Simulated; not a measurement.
The cost of calculations on C7H12

C7H12 has 19 atoms, and is taken here with a charge of +1 and with spin multiplicity 2. A run at the CCSD(T)/def2-TZVPP level (385 basis functions) finished in 6.4 min, on one NVIDIA H100 GPU and 2 threads of an AMD EPYC 7R13 (Zen 3). Every run below took under ten minutes.

Neighbour distances: C–C 1.20 to 1.53 Å, C–H 1.09 to 1.10 Å. Single points, computed with an electronic-structure code. Settings: unrestricted. Each run used one NVIDIA H100 GPU and 2 threads of an AMD EPYC 7R13 (Zen 3).

Method     Basis                       Energy (hartree)  Correlation energy (hartree)  Wall time  Notes
PBE-D4     def2-TZVPP (385 functions)  −273.31218        –                             18 s
r²SCAN-D4  def2-TZVPP (385 functions)  −273.51457        –                             20 s
B3LYP-D4   def2-TZVPP (385 functions)  −273.71525        –                             12 s
PBE0-D4    def2-TZVPP (385 functions)  −273.34927        –                             11 s
ωB97M-V    def2-TZVPP (385 functions)  −273.52883        –                             26 s
B2PLYP     def2-TZVPP (385 functions)  −273.41458        –                             19 s       7 frozen orbitals
MP2        def2-QZVPP (759 functions)  −273.01539        −1.18366                      48 s       7 frozen orbitals
CCSD(T)    def2-TZVPP (385 functions)  −273.05673        −1.23758                      6.4 min    7 frozen orbitals

No ratio to PBE-D4/def2-TZVPP is drawn for the higher levels, because of different settings or searches for a lower state.

The CCSD(T)/def2-TZVPP run was launched with:
    dft run in.yaml --threads 2 --pin off --events-out ev --progress --plain --max-ram 32768MiB --backend cuda --devices 0, --max-vram 18GiB

Times are wall-clock times, each measured once on a shared host, where other jobs can slow it. Other jobs may have used the GPU too. The times of the program are those of a development build of December 2026. Unless noted, its times include a search for a lower state from other starts. The results hold for the settings shown, and need not be converged.
